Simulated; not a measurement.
# CH3AlFSi: results and run times by method

CH3AlFSi (SMILES [F][Al]1[CH2][SiH]1) has 7 atoms, and is taken here as neutral and with spin multiplicity 2. A run at the r²SCAN-D4/def2-SVP level (79 basis functions) took 4.5 s, on 1 thread of an Intel Xeon Platinum 8259CL (Cascade Lake).

Neighbour distances include: Al–Si 2.40 Å, Al–F 1.68 Å, Si–C 1.96 Å, Al–C 2.05 Å. Single points, computed with an electronic-structure code. Settings: unrestricted. Each one ran with 1 thread of an Intel Xeon Platinum 8259CL (Cascade Lake).

| Method | Basis | Energy (hartree) | Wall time | Notes |
| --- | --- | --- | --- | --- |
| r²SCAN-D4 | def2-SVP (79 functions) | −671.26553 | 4.5 s | no search from other starts |
| HF | STO-3G (31 functions) | −661.70426 | 0.40 s |  |

No cost ratio is given, since the runs differ in settings.

The r²SCAN-D4/def2-SVP run was launched with `dft run input.yaml --threads 1 --pin off --max-ram 2610MiB --events-out events.jsonl --progress --plain --runs-dir runs`.

Each time is the wall time of a single run on a shared host, where other jobs can slow it. The times of the program are those of a development build of December 2026. Unless noted, its times include a search for a lower state from other starts. Results belong to these settings; their convergence is not shown here.
